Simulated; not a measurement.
# How long does HSE06 take for In2S2?

The system is a sheet of composition In2S2. A run at the HSE06 level (4 atoms, 6×6×1 k mesh) needed 70 s, on 2 threads of an AMD EPYC 7R43 (Zen 3). Every run below took under five minutes.

Cell: 4 atoms, edges of 3.805, 3.805 and 21.169 Å, angles of 90°, 90° and 120°. Single points, computed with an electronic-structure code. Settings: plane waves to 420 eV with PAW (an earlier set); no spin polarisation. Each run used 2 threads of an AMD EPYC 7R43 (Zen 3).

| Method | k mesh | Gap (eV) | Largest force (eV/Å) | Wall time | Notes |
| --- | --- | --- | --- | --- | --- |
| PBEsol | 12×12×1 | 2.07 | 0.051 | 9.3 s | also forces |
| HSE06 | 6×6×1 | 3.04 | – | 70 s |  |
| PBE0 | 6×6×1 | 3.72 | – | 67 s |  |

No ratio to PBEsol is drawn for HSE06 or PBE0, since the runs differ in settings.

The HSE06 run was launched with `dft run input.yaml --threads 2 --pin off --max-ram 5120MiB --backend cpu --events-out ev --progress --plain --runs-dir out`.

Times are wall-clock times, each measured once on a host shared with other jobs, which makes it rough. The program was a development build of December 2026, and later builds may differ in speed. Gaps are read on the k mesh, which can miss the band edges. Results belong to these settings; their convergence is not shown here.
